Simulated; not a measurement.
# CH2ClFSi: results and run times by method

CH2ClFSi has 6 atoms, and is taken here with a charge of +1 and with spin multiplicity 2. A run at the r²SCAN-D4/def2-SVP level (74 basis functions) needed 2.5 s, on 1 thread of an Intel Xeon 6975P-C (Granite Rapids).

Neighbour distances: Si–Cl 1.90 Å, Si–C 1.74 Å, F–H 0.94 Å, C–H 1.09 Å. No bond of normal length joins CHClSi and HF, which come within 2.65 Å. Single points, computed with an electronic-structure code. Settings: unrestricted. Each run used 1 thread of an Intel Xeon 6975P-C (Granite Rapids).

| Method | Basis | Energy (hartree) | Wall time | Notes |
| --- | --- | --- | --- | --- |
| r²SCAN-D4 | def2-SVP (74 functions) | −887.94466 | 2.5 s | no search from other starts |
| HF | STO-3G (30 functions) | −876.39451 | 0.48 s |  |

No cost ratio is given, since the runs differ in settings. ⟨S²⟩ of the unrestricted determinant reaches 1.49, against 0.75 for a pure spin state.

The r²SCAN-D4/def2-SVP run was launched with `dft run input.yaml --threads 1 --pin off --max-ram 2610MiB --events-out events.jsonl --progress --plain --runs-dir runs`.

Each time is the wall time of a single run on a shared host, where other jobs can slow it. The program was a development build of December 2026, and later builds may differ in speed. Unless noted, its times include a search for a lower state from other starts. The results hold for the settings shown, and need not be converged.
